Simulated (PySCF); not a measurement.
# The cost of calculations on CsSO3

CsSO3 has 5 atoms, and is taken here with a charge of +1 and with spin multiplicity 1. A run at the B3LYP-D3(BJ)/def2-TZVP level (159 basis functions) finished in 5.4 s in PySCF, on 1 thread of an Arm Neoverse V1. Every run below took under a minute.

Neighbour distances: Cs–S 3.85 Å, Cs–O 3.26 to 3.37 Å, S–O 1.43 to 1.45 Å. Single points, run with PySCF 2.14.0 (with in-house routines). Settings: def2-TZVP (159 functions); density fitting; core potential. Each run used 1 thread of an Arm Neoverse V1.

| Method | Energy (hartree) | HOMO–LUMO gap (eV) | Wall time |
| --- | --- | --- | --- |
| BP86-D3(BJ) | −644.05151 | 4.64 | 9.6 s |
| TPSS-D3(BJ) | −644.01243 | 4.89 | 17 s |
| HF | −641.89412 | 15.29 | 1.6 s |
| B3LYP-D3(BJ) | −643.96538 | 6.84 | 5.4 s |
| LC-ωPBE | −643.71548 | 12.59 | 9.8 s |
| PBE0-D3(BJ) | −643.57467 | 7.47 | 5.8 s |

On like hardware and at like settings, PBE0-D3(BJ) took about 0.61 times as long as BP86-D3(BJ). A ratio under one can come from fewer iterations or a quieter host. No ratio to BP86-D3(BJ) is drawn for TPSS-D3(BJ), since the runs differ in settings.

Times are wall-clock times, each measured once on a host shared with other jobs, which makes it rough. The results hold for the settings shown, and need not be converged.
